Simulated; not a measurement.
# Ga64As63H at 2 levels of theory: results, times and hardware

The system is a supercell of composition Ga64As63H with a charge of −1 per cell. A run at the r²SCAN level (128 atoms, 2×2×2 shifted k mesh) needed 70 s, on one NVIDIA H100 GPU and 4 threads of an AMD EPYC 7R13 (Zen 3). Every run below took under five minutes.

Cell: 128 atoms, edges of 16.023 Å, angles of 60°, 22.72 Å³ per atom. Single points with forces, run with an electronic-structure code. Settings: spin-polarised; total moment held. Each one ran with one NVIDIA H100 GPU and 4 threads of an AMD EPYC 7R13 (Zen 3).
- PBE (plane waves to 420 eV with PAW (an earlier set); 1×1×1 mesh; started from an earlier run): 7.9 s; gap 0.03 eV, largest force 0.451 eV/Å, net moment 1.00 μB
- r²SCAN (plane waves to 500 eV with PAW (an earlier set); 2×2×2 shifted mesh): 70 s; gap 0.15 eV, largest force 0.265 eV/Å, net moment 1.00 μB

No cost ratio is given, since the runs differ in settings.

Times are wall-clock times, each measured once on a shared host, where other jobs can slow it. Other jobs may have used the GPU too. The times of the program are those of a development build of December 2026. With spin, its times can include a search for a lower state. Gaps lie between the cell's highest filled and lowest empty level on the k mesh. Results belong to these settings; their convergence is not shown here.
